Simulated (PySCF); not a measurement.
# What B97-D and HSE06 cost for C2H4F3GeOP

C2H4F3GeOP (SMILES O=[C]([GeH2][PH2])C(F)(F)F) has 12 atoms, and is taken here as neutral and with spin multiplicity 1. An NMR calculation at the HSE06/pcSseg-1 level (187 basis functions) took 51 s in PySCF, on 1 thread of an Arm Neoverse V1. Every run below took under a minute.

Neighbour distances include: Ge–P 2.31 Å, Ge–C 1.99 Å, C–F 1.33 to 1.35 Å, C–O 1.20 Å. NMR calculations, run with PySCF 2.14.0 (with in-house routines). Settings: density fitting. Hardware for each run: 1 thread of an Arm Neoverse V1.
- B97-D (STO-3G, 61 functions): 10 s; mean C shielding 108.6 ppm, mean H shielding 32.04 ppm, HOMO–LUMO gap 2.90 eV
- HSE06 (pcSseg-1, 187 functions): 51 s; mean C shielding 10.0 ppm, mean H shielding 28.51 ppm, HOMO–LUMO gap 4.75 eV
- PBE0 (pcSseg-1, 187 functions; also field gradients and fields on a grid): 37 s; mean C shielding 11.1 ppm, mean H shielding 28.52 ppm, HOMO–LUMO gap 5.53 eV

No ratio to B97-D/STO-3G is drawn for HSE06/pcSseg-1 or PBE0/pcSseg-1, since the runs differ in settings.

Times are wall-clock times, each measured once on a shared host, where other jobs can slow it. The results hold for the settings shown, and need not be converged.
